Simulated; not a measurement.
# How long does r²SCAN take for C5H4BrF?

C5H4BrF (SMILES FC=C1C=C(Br)C1) has 11 atoms, and is taken here as neutral and with spin multiplicity 1. A run at the r²SCAN-D4/def2-SVP level (136 basis functions) needed 1.7 s, on 4 threads of an Arm Neoverse V2. Every run below took under ten seconds.

Neighbour distances: C–Br 1.87 Å, C–F 1.34 Å, C–C 1.32 to 1.53 Å, C–H 1.07 to 1.09 Å. Single points, computed with an electronic-structure code. Each run used 4 threads of an Arm Neoverse V2.

| Method | Basis | Energy (hartree) | Wall time | Notes |
| --- | --- | --- | --- | --- |
| r²SCAN-D4 | def2-SVP (136 functions) | −2866.15713 | 1.7 s | no search from other starts |
| HF | STO-3G (52 functions) | −2831.95715 | 0.18 s |  |

No ratio is drawn from the two times, since the runs differ in settings.

The r²SCAN-D4/def2-SVP run was launched with `dft run input.yaml --threads 4 --pin off --max-ram 7830MiB --events-out events.jsonl --progress --plain --runs-dir runs`.

Each time is the wall time of a single run on a host shared with other jobs, which makes it rough. The program was a development build of December 2026, and later builds may differ in speed. Unless noted, its times include a search for a lower state from other starts. Results belong to these settings; their convergence is not shown here.
